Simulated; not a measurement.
# CH3NS at 2 levels of theory: results, times and hardware

CH3NS (SMILES C=NS) has 6 atoms, and is taken here as neutral and with spin multiplicity 1. A run at the r²SCAN-D4/def2-SVP level (61 basis functions) finished in 1.1 s, on 1 thread of an Arm Neoverse V2. Every run below took under ten seconds.

Neighbour distances: N–S 1.66 Å, C–N 1.26 Å, S–H 1.34 Å, C–H 1.08 to 1.09 Å. Single points, computed with an electronic-structure code. Each one ran with 1 thread of an Arm Neoverse V2.

| Method | Basis | Energy (hartree) | Wall time | Notes |
| --- | --- | --- | --- | --- |
| r²SCAN-D4 | def2-SVP (61 functions) | −492.52484 | 1.1 s | no search from other starts |
| HF | STO-3G (22 functions) | −485.99597 | 0.08 s |  |

No ratio is drawn from the two times, since the runs differ in settings.

The r²SCAN-D4/def2-SVP run was launched with `dft run input.yaml --threads 1 --pin off --max-ram 2610MiB --events-out events.jsonl --progress --plain --runs-dir runs`.

Times are wall-clock times, each measured once on a host shared with other jobs, which makes it rough. The program was a development build of December 2026, and later builds may differ in speed. Unless noted, its times include a search for a lower state from other starts. The results hold for the settings shown, and need not be converged.
